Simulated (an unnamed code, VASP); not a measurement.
# The cost of calculations on Rb2PtS3

The system is a crystal of composition Rb2PtS3. A relaxation of cell and atoms at the r²SCAN+rVV10 level (6 atoms, 8×8×8 k mesh) needed 1.8 min in the unnamed code, on 2 threads of an AMD EPYC 7R13 (Zen 3).

Starting cell: 6 atoms, space group Immm, edges of 7.699 Å, angles of 152.6°, 135.8° and 52.8°, 24.26 Å³ per atom. Relaxation of cell and atoms, run with the unnamed code. Settings: plane waves to 500 eV with PAW; an 8×8×8 k mesh; no spin polarisation. r²SCAN+rVV10 took 1.8 min on 2 threads of an AMD EPYC 7R13 (Zen 3). Result: relaxed volume 24.52 Å³/atom, no gap.

The cell is the same as at the start above. Single point with forces and stress, run with VASP 6.6.1. Settings: plane waves to 500 eV with PAW (Pt, Rb_sv, S); a 6×6×6 k mesh; no spin polarisation; PBEsol, with 1 MPI rank on an Intel Xeon (Emerald Rapids). Result: no gap, pressure 0.0 GPa, largest force 0.021 eV/Å.

The r²SCAN+rVV10 run was launched with `dft run input.yaml --threads 2 --pin off --max-ram 29491MiB --backend cpu --events-out ev --progress --plain --runs-dir out`.

Each time is the wall time of a single run on a shared host, where other jobs can slow it. The unnamed code was a development build of December 2026, and later builds may differ in speed. Results belong to these settings; their convergence is not shown here.
